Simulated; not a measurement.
How long does PBE0 take for BSO2F3?

BSO2F3 has 7 atoms, and is taken here as neutral and with spin multiplicity 1. A geometry optimisation at the PBE0-D4/def2-SVPD level (162 basis functions) finished in 1.9 min, on 1 thread of an Arm Neoverse V1.

Neighbour distances at the start: S–O 1.48 to 1.49 Å, B–F 1.33 to 1.34 Å. No bond of normal length joins BF3 and SO2, which come within 2.49 Å. Geometry optimisations, computed with an electronic-structure code. Settings: def2-SVPD (162 functions). Hardware for each run: 1 thread of an Arm Neoverse V1.

Method   Energy (hartree)  Dipole (D)  Wall time
PBE-D4   −872.09135        1.68        42 s
PBE0-D4  −872.09491        1.81        1.9 min

No ratio is drawn from the two times, because of possibly different numbers of steps.

The PBE0-D4 run was launched with:
    dft run input.yaml --threads 1 --pin off --max-ram 2560MiB --backend cpu --events-out ev --progress --plain --runs-dir out

Times are wall-clock times, each measured once on a host shared with other jobs, which makes it rough. The times of the program are those of a development build of December 2026. Unless noted, its times include a search for a lower state from other starts. The results hold for the settings shown, and need not be converged.
